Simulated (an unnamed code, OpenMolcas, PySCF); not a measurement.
C2H8BN: results and run times by method

C2H8BN (SMILES BN(C)C) has 12 atoms, and is taken here as neutral and with spin multiplicity 1. An NMR calculation at the PBE0/pcSseg-2 level (256 basis functions) finished in PySCF, on 1 thread of an Arm Neoverse V1.

Neighbour distances: C–N 1.45 Å, B–N 1.38 Å, C–H 1.09 to 1.10 Å, B–H 1.20 Å. Single points, computed with the unnamed code. Settings: cc-pVDZ (96 functions). Each run used 1 thread of an Intel Xeon Platinum 8375C (Ice Lake).

Method   Energy (hartree)  Correlation energy (hartree)  HOMO–LUMO gap (eV)  Wall time  Notes
BLYP     −160.55103        –                             5.61                6.9 s
PBE      −160.41515        –                             5.62                6.6 s
r²SCAN   −160.54708        –                             6.16                11 s
HF       −159.55548        –                             14.33               4.2 s
BHLYP    −160.55287        –                             10.00               7.2 s
HSE06    −160.43944        –                             7.05                7.2 s
ωB97M-V  −160.55216        –                             12.14               41 s
B2PLYP   −160.46130        –                             –                   10 s       4 frozen orbitals
MP2      −160.10642        −0.55094                      –                   6.0 s      4 frozen orbitals
RPA@PBE  −160.45723        −0.93249                      –                   12 s       4 frozen orbitals
CCSD(T)  −160.17850        −0.62302                      –                   25 s       4 frozen orbitals

With matching settings and hardware, ωB97M-V took about 6.2 times as long as PBE, B2PLYP about 1.5 times and RPA@PBE about 1.9 times. No ratio to PBE is drawn for MP2 or CCSD(T), because of different settings or possibly different loads on the hosts. MP2 gives 88 % of the correlation energy of CCSD(T).

Another geometry was used too. Neighbour distances: C–N 1.44 Å, B–N 1.39 Å, C–H 1.10 Å, B–H 1.21 Å. NMR calculations, computed with PySCF 2.14.0 (with in-house routines). Settings: pcSseg-2 (256 functions); density fitting. Each run used 1 thread of an Arm Neoverse V1.

Method  Mean C shielding (ppm)  Mean H shielding (ppm)  HOMO–LUMO gap (eV)
PBE     130.3                   27.70                   5.36
PBE0    136.6                   27.85                   7.47

Neighbour distances: C–N 1.45 Å, B–N 1.38 Å, C–H 1.09 to 1.10 Å, B–H 1.20 Å. Single points, run with OpenMolcas 26.06. Settings: cc-pVDZ (96 functions). Each one ran with 1 thread of an Intel Xeon Platinum 8259CL (Cascade Lake).

Method   Energy (hartree)  Correlation energy (hartree)  HOMO–LUMO gap (eV)  Dipole (D)  Notes
PBE      −160.41515        –                             5.61                2.23        also forces
r²SCAN   −160.54708        –                             6.16                2.17        also forces
HF       −159.55548        –                             14.33               1.79        also forces
B3LYP    −160.65926        –                             7.38                2.10        also forces
B2PLYP   −160.46130        –                             –                   –           4 frozen orbitals
MP2      −160.10642        −0.55094                      –                   –           4 frozen orbitals
CCSD(T)  −160.17850        −0.62302                      –                   –           4 frozen orbitals; Cholesky decomposition

The CCSD(T)/cc-pVDZ (OpenMolcas) run was launched with:
    pymolcas run.input > run.log

Times are wall-clock times, each measured once on a shared host, where other jobs can slow it. The times of the unnamed code are those of a development build of December 2026. Unless noted, its times include a search for a lower state from other starts. Results belong to these settings; their convergence is not shown here.
